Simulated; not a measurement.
# How long does r²SCAN take for Mg2VMn3S8?

The system is a crystal of composition Mg2VMn3S8. A run at the r²SCAN level (14 atoms, 6×6×6 k mesh) needed 28 min, on 1 thread of an Arm Neoverse N1.

Cell: 14 atoms, space group R-3m, edges of 7.269 Å, angles of 59.9°, 19.37 Å³ per atom. Single points with forces, stress, populations and field gradients, computed with an electronic-structure code. Settings: a 6×6×6 k mesh; spin-polarised. Hardware for each run: 1 thread of an Arm Neoverse N1.

| Method | Basis | Gap (eV) | Pressure (GPa) | Largest force (eV/Å) | Net moment (μB) | Wall time |
| --- | --- | --- | --- | --- | --- | --- |
| PBE | PAW, 420 eV | none | 0.2 | 0.086 | 13.97 | 10 min |
| r²SCAN | PAW, 500 eV | none | 0.2 | 0.200 | 14.00 | 28 min |

No cost ratio is given, since the runs differ in settings.

The r²SCAN run was launched with `dft run input.yaml --threads 1 --pin off --max-ram 3072MiB --backend cpu --events-out ev --progress --plain --runs-dir out`.

Each time is the wall time of a single run on a host shared with other jobs, which makes it rough. The times of the program are those of a development build of December 2026. With spin, its times can include a search for a lower state. The results hold for the settings shown, and need not be converged.
